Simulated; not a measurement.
# Zn2S at 4 levels of theory: results, times and hardware

Zn2S has 3 atoms, and is taken here with a charge of +1 and with spin multiplicity 2. A run at the CCSD(T)/def2-TZVPP level (170 basis functions) needed 2.0 min, on 4 threads of an AMD EPYC 7R32, building on an earlier run. Every run below took under five minutes.

Neighbour distances: Zn–Zn 2.43 Å, Zn–S 2.04 Å. Single points, computed with an electronic-structure code. Settings: unrestricted; no search from other starts; started from an earlier run. Hardware for each run: 4 threads of an AMD EPYC 7R32.
- PBE-D4 (def2-TZVP, 133 functions): 5.5 s; energy −3956.01125 hartree
- r²SCAN-D4 (def2-TZVP, 133 functions): 19 s; energy −3956.65039 hartree
- PBE0-D4 (def2-TZVP, 133 functions): 12 s; energy −3956.07664 hartree
- CCSD(T) (def2-TZVPP, 170 functions; 23 frozen orbitals): 2.0 min; energy −3953.98581 hartree, correlation energy −1.07232 hartree

No ratio to PBE-D4/def2-TZVP is drawn for r²SCAN-D4/def2-TZVP, PBE0-D4/def2-TZVP or CCSD(T)/def2-TZVPP, because of different settings or a start from an earlier run.

The CCSD(T)/def2-TZVPP run was launched with `dft run in.yaml --threads 4 --pin off --events-out ev --progress --plain --max-ram 3916MiB`.

Each time is the wall time of a single run on a host shared with other jobs, which makes it rough. The times of the program are those of a development build of December 2026. The results hold for the settings shown, and need not be converged.
